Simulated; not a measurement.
How long does CCSD(T) take for AlHS?

AlHS has 3 atoms, and is taken here as neutral and with spin multiplicity 3, which need not be its ground state. A run at the CCSD(T)/def2-QZVPP level (170 basis functions) took 1.8 min, on 4 threads of an Arm Neoverse N1.

Neighbour distances: Al–S 2.18 Å, S–H 1.35 Å. Single points, run with an electronic-structure code.

Method    Basis                       Energy (hartree)  Correlation energy (hartree)  Wall time  Hardware                                            Notes
LDA       6-31G (28 functions)        −638.64389        –                             1.1 s      1 thread, AMD EPYC 7R13 (Zen 3)                     unrestricted
PBE       6-31G (28 functions)        −640.77767        –                             2.2 s      1 thread, AMD EPYC 7R13 (Zen 3)                     unrestricted
r²SCAN    6-31G (28 functions)        −641.03475        –                             2.7 s      1 thread, AMD EPYC 7R13 (Zen 3)                     unrestricted
HF        6-31G (28 functions)        −639.91536        –                             0.30 s     1 thread, AMD EPYC 7R13 (Zen 3)                     unrestricted
B3LYP     6-31G (28 functions)        −641.11951        –                             1.0 s      1 thread, AMD EPYC 7R13 (Zen 3)                     unrestricted
PBE0      6-31G (28 functions)        −640.83258        –                             1.0 s      1 thread, AMD EPYC 7R13 (Zen 3)                     unrestricted
ωB97M-V   6-31G (28 functions)        −641.03617        –                             4.4 s      1 thread, AMD EPYC 7R13 (Zen 3)                     unrestricted
B2PLYP    6-31G (28 functions)        −640.78702        –                             0.83 s     1 thread, AMD EPYC 7R13 (Zen 3)                     10 frozen orbitals; unrestricted
RPA@PBE   6-31G (28 functions)        −640.04093        −0.14165                      3.6 s      1 thread, AMD EPYC 7R13 (Zen 3)                     10 frozen orbitals; unrestricted
CCSD(T)   6-31G (28 functions)        −639.99878        −0.08342                      1.1 s      1 thread, AMD EPYC 7R13 (Zen 3)                     10 frozen orbitals; unrestricted
CCSD(T)   def2-QZVPP (170 functions)  −640.29983        −0.26539                      1.8 min    4 threads, Arm Neoverse N1                          10 frozen orbitals; unrestricted
CCSDT(Q)  6-31G (28 functions)        −639.99941        −0.08404                      3.5 s      1 thread, AMD EPYC 7R13 (Zen 3)                     10 frozen orbitals; unrestricted
CCSDTQ    6-31G (28 functions)        −639.99938        −0.08401                      17 s       1 × NVIDIA H100 + 2 threads, AMD EPYC 7R13 (Zen 3)  10 frozen orbitals; unrestricted
full CI   6-31G (28 functions)        −639.99936        –                             4.7 s      1 × NVIDIA H100 + 2 threads, AMD EPYC 7R13 (Zen 3)  10 frozen orbitals; restricted open-shell

No ratio to PBE/6-31G is drawn for the higher levels, because of different hardware or settings or searches for a lower state. CCSDTQ/6-31G lies 0.60 millihartree below CCSD(T)/6-31G.

The CCSD(T)/def2-QZVPP run was launched with:
    dft run in.yaml --threads 4 --pin off --events-out ev --progress --plain --max-ram 9574MiB

Each time is the wall time of a single run on a shared host, where other jobs can slow it. Other jobs may have used the GPU too. The times of the program are those of a development build of December 2026. Unless noted, its times include a search for a lower state from other starts. Results belong to these settings; their convergence is not shown here.
